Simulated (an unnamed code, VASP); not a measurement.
What PBE and G₀W₀@PBE cost for Li3OCl

The system is a crystal of composition Li3OCl. A run at the G₀W₀@PBE level (5 atoms, 4×4×4 k mesh) took 12 s in the unnamed code, on one NVIDIA H100 GPU and 2 threads of an AMD EPYC 7R13 (Zen 3).

Cell: 5 atoms, space group Pm-3m, edges of 3.908 Å, angles of 90°, 11.94 Å³ per atom. Single points, computed with the unnamed code. Settings: no spin polarisation.

Method       Basis        k mesh  Gap (eV)  Pressure (GPa)  Wall time  Hardware                                            Notes
PBE          PAW, 420 eV  4×4×4   4.73      −0.9            0.90 s     1 thread, Arm Neoverse V2                           also forces and stress
r²SCAN       PAW, 500 eV  6×6×6   5.50      −2.4            1.6 s      2 threads, AMD EPYC 7R13 (Zen 3)                    also forces, stress and bands on a path
HSE06        PAW, 420 eV  4×4×4   6.28      −2.5            17 s       1 × NVIDIA H100 + 2 threads, AMD EPYC 7R13 (Zen 3)  also forces, stress and bands on a path
PBE0         PAW, 420 eV  4×4×4   7.00      −2.5            17 s       1 × NVIDIA H100 + 2 threads, AMD EPYC 7R13 (Zen 3)  also forces, stress, bands on a path and fields on a grid
PBE0         PAW, 420 eV  6×6×6   7.00      −2.5            51 s       1 × NVIDIA H100 + 2 threads, AMD EPYC 7R13 (Zen 3)  also forces, stress and bands on a path
G₀W₀@HSE06   PAW, 420 eV  4×4×4   7.47      –               23 s       1 × NVIDIA H100 + 2 threads, AMD EPYC 7R13 (Zen 3)  135 empty bands; screening to 100 eV; contour deformation
G₀W₀@PBE     PAW, 420 eV  4×4×4   6.89      –               12 s       1 × NVIDIA H100 + 2 threads, AMD EPYC 7R13 (Zen 3)  300 empty bands; screening to 170 eV; contour deformation
G₀W₀@PBEsol  PAW, 420 eV  4×4×4   6.88      –               3.6 s      1 × NVIDIA H100 + 2 threads, AMD EPYC 7R13 (Zen 3)  300 empty bands; screening to 170 eV; contour deformation

No ratio to PBE is drawn for the higher levels, since the runs differ in hardware and settings. The gap is 1.55 eV wider with HSE06 than with PBE. The 7.47 eV of G₀W₀@HSE06 is a quasiparticle gap; its starting point has 6.28 eV.

The cell is the same as above. Single points, computed with VASP 6.6.1. Settings: no spin polarisation.

Method        Basis                             k mesh  Gap (eV)  Hardware                                                  Notes
PBE           PAW (Cl, Li_sv, O), 520 eV        6×6×6   4.74      1 MPI rank, AMD EPYC 9R45 (Zen 5)                         also fields on a grid
r²SCAN        PAW (Cl, Li_sv, O), 520 eV        8×8×8   5.48      2 MPI ranks, Intel Xeon Platinum 8259CL (Cascade Lake)    also bands on a path
PBE0          PAW (Cl, Li_sv, O), 520 eV        4×4×4   7.01      4 MPI ranks, Intel Xeon Platinum 8488C (Sapphire Rapids)  PRECFOCK = Fast; also bands on a path
G₀W₀@PBEsol   PAW (Cl_GW, Li_GW, O_GW), 500 eV  4×4×4   6.91      4 MPI ranks, Intel Xeon Platinum 8488C (Sapphire Rapids)  257 bands; screening to 150 eV; PRECFOCK = Fast
evGW₀@PBEsol  PAW (Cl_GW, Li_GW, O_GW), 500 eV  4×4×4   7.44      4 MPI ranks, Intel Xeon Platinum 8259CL (Cascade Lake)    257 bands; screening to 150 eV; 4 iterations; PRECFOCK = Fast

The 6.91 eV of G₀W₀@PBEsol is a quasiparticle gap; its starting point has 4.61 eV.

The starting cell is the same as above. Relaxations of cell and atoms, run with VASP 6.6.1. Settings: plane waves to 600 eV with PAW (Cl, Li_sv, O); a 6×6×6 k mesh; no spin polarisation.

Method  Relaxed volume (Å³/atom)  Gap (eV)  Hardware
LDA     10.67                     4.70      1 MPI rank, AMD EPYC 7R13 (Zen 3)
r²SCAN  11.31                     5.55      2 MPI ranks, Intel Xeon Platinum 8375C (Ice Lake)

The cell relaxes to 11.31 Å³ per atom with r²SCAN, against 10.67 with LDA.

The r²SCAN (VASP, relaxation) run was launched with:
    mpirun -np 2 vasp_std > vasp.out

Times are wall-clock times, each measured once on a host shared with other jobs, which makes it rough. Other jobs may have used the GPU too. The unnamed code was a development build of December 2026, and later builds may differ in speed. Gaps are read on the k mesh, which can miss the band edges. Results belong to these settings; their convergence is not shown here.
